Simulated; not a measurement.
# How long does r²SCAN take for CH4Cl2Ge?

CH4Cl2Ge (SMILES Cl.[CH2]=[GeH][Cl]) has 8 atoms, and is taken here as neutral and with spin multiplicity 1. A run at the r²SCAN-D4/def2-SVP level (102 basis functions) needed 0.82 s, on 2 threads of an Intel Xeon 6975P-C (Granite Rapids).

Neighbour distances include: Ge–Cl 2.12 Å, Ge–C 1.84 Å, Ge–H 1.54 Å, Cl–H 1.28 Å. No bond of normal length joins CH3ClGe and HCl, which come within 2.88 Å. Single points, computed with an electronic-structure code. Each one ran with 2 threads of an Intel Xeon 6975P-C (Granite Rapids).

| Method | Basis | Energy (hartree) | HOMO–LUMO gap (eV) | Wall time | Notes |
| --- | --- | --- | --- | --- | --- |
| r²SCAN-D4 | def2-SVP (102 functions) | −3037.21458 | 3.07 | 0.82 s | no search from other starts |
| HF | STO-3G (45 functions) | −3000.56432 | – | 0.16 s |  |

No ratio is drawn from the two times, since the runs differ in settings.

The r²SCAN-D4/def2-SVP run was launched with `dft run input.yaml --threads 2 --pin off --max-ram 4350MiB --events-out events.jsonl --progress --plain --runs-dir runs`.

Each time is the wall time of a single run on a host shared with other jobs, which makes it rough. The times of the program are those of a development build of December 2026. Unless noted, its times include a search for a lower state from other starts. The results hold for the settings shown, and need not be converged.
